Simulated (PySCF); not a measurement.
# How long does B97-2 take for C3H5ClO2Si?

C3H5ClO2Si (SMILES ClC1=CO[SiH2]OC1) has 12 atoms, and is taken here as neutral and with spin multiplicity 1. An NMR calculation at the B97-2/pcSseg-1 level (158 basis functions) took 18 s in PySCF, on 1 thread of an Arm Neoverse V1.

Neighbour distances include: C–Cl 1.73 Å, Si–O 1.66 to 1.69 Å, C–O 1.35 to 1.41 Å, C–C 1.34 to 1.50 Å. NMR calculations, run with PySCF 2.14.0 (with in-house routines). Settings: pcSseg-1 (158 functions); density fitting. Each run used 1 thread of an Arm Neoverse V1.

| Method | Mean C shielding (ppm) | Mean H shielding (ppm) | HOMO–LUMO gap (eV) | Wall time |
| --- | --- | --- | --- | --- |
| BLYP | 60.7 | 26.17 | 4.64 | 25 s |
| OPBE | 77.4 | 26.04 | 4.73 | 26 s |
| B97-2 | 72.3 | 26.33 | 6.54 | 18 s |
| BHandHLYP | 69.7 | 26.52 | 8.97 | 17 s |
| mPW1PW91 | 70.2 | 26.25 | 6.84 | 17 s |

On like hardware and at like settings, mPW1PW91 took about 0.68 times as long as BLYP. A ratio under one can come from fewer iterations or a quieter host.

Times are wall-clock times, each measured once on a host shared with other jobs, which makes it rough. Results belong to these settings; their convergence is not shown here.
